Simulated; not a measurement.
# CH9ClOSi3 at 3 levels of theory: results, times and hardware

CH9ClOSi3 (SMILES CO[SiH](Cl)[SiH2][SiH3]) has 15 atoms, and is taken here as neutral and with spin multiplicity 1. A run at the CCSD(T)/def2-SVP level (145 basis functions) finished in 60 s, on 2 threads of an Intel Xeon at 2.5 GHz (Skylake/Cascade Lake). Every run below took under five minutes.

Neighbour distances include: Si–Cl 2.10 Å, Si–Si 2.34 to 2.35 Å, Si–O 1.68 Å, C–O 1.42 Å. Single points, run with an electronic-structure code. Each one ran with 2 threads of an Intel Xeon at 2.5 GHz (Skylake/Cascade Lake).

| Method | Basis | Energy (hartree) | Correlation energy (hartree) | Wall time | Notes |
| --- | --- | --- | --- | --- | --- |
| MP2 | def2-TZVPP (356 functions) | −1445.41838 | −0.97295 | 47 s | 22 frozen orbitals |
| CCSD(T) | def2-SVP (145 functions) | −1444.70221 | −0.86421 | 60 s | 22 frozen orbitals |

No cost ratio is given, since the runs differ in settings.

Another geometry was used too. Neighbour distances include: Si–Cl 2.05 Å, Si–Si 2.30 to 2.32 Å, Si–O 1.63 Å, C–O 1.40 Å. Single point, computed with an electronic-structure code. Settings: def2-SVP (145 functions); no search from other starts. r²SCAN-D4 took 5.7 s on 2 threads of an Intel Xeon at 2.5 GHz (Skylake/Cascade Lake). Result: energy −1446.81139 hartree, HOMO–LUMO gap 5.78 eV.

The CCSD(T)/def2-SVP run was launched with `dft run input.yaml --threads 2 --pin off --max-ram 5220MiB --events-out events.jsonl --progress --plain --runs-dir runs`.

Times are wall-clock times, each measured once on a host shared with other jobs, which makes it rough. The times of the program are those of a development build of December 2026. Unless noted, its times include a search for a lower state from other starts. Results belong to these settings; their convergence is not shown here.
